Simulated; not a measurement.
# C3H5BO2 at 3 levels of theory: results, times and hardware

C3H5BO2 (SMILES C=C=CB(O)O) has 11 atoms, and is taken here as neutral and with spin multiplicity 1. A run at the CCSD(T)/def2-SVP level (109 basis functions) needed 12 s, on 2 threads of an Intel Xeon at 2.7 GHz. Every run below took under a minute.

Neighbour distances include: B–O 1.37 Å, C–C 1.31 to 1.32 Å, B–C 1.56 Å, O–H 0.96 Å. Single points, run with an electronic-structure code. Hardware for each run: 2 threads of an Intel Xeon at 2.7 GHz.
- MP2 (def2-TZVPP, 256 functions; 6 frozen orbitals): 7.2 s; energy −292.14721 hartree, correlation energy −1.03811 hartree
- CCSD(T) (def2-SVP, 109 functions; 6 frozen orbitals): 12 s; energy −291.67124 hartree, correlation energy −0.90498 hartree

No cost ratio is given, since the runs differ in settings.

Another geometry was used too. Neighbour distances include: B–O 1.36 Å, C–C 1.29 to 1.30 Å, B–C 1.56 Å, O–H 0.96 Å. Single point, computed with an electronic-structure code. Settings: def2-SVP (109 functions); no search from other starts. r²SCAN-D4 took 1.7 s on 2 threads of an Intel Xeon at 2.7 GHz. Result: energy −292.29827 hartree.

The CCSD(T)/def2-SVP run was launched with `dft run input.yaml --threads 2 --pin off --max-ram 4350MiB --events-out events.jsonl --progress --plain --runs-dir runs`.

Times are wall-clock times, each measured once on a host shared with other jobs, which makes it rough. The program was a development build of December 2026, and later builds may differ in speed. Unless noted, its times include a search for a lower state from other starts. The results hold for the settings shown, and need not be converged.
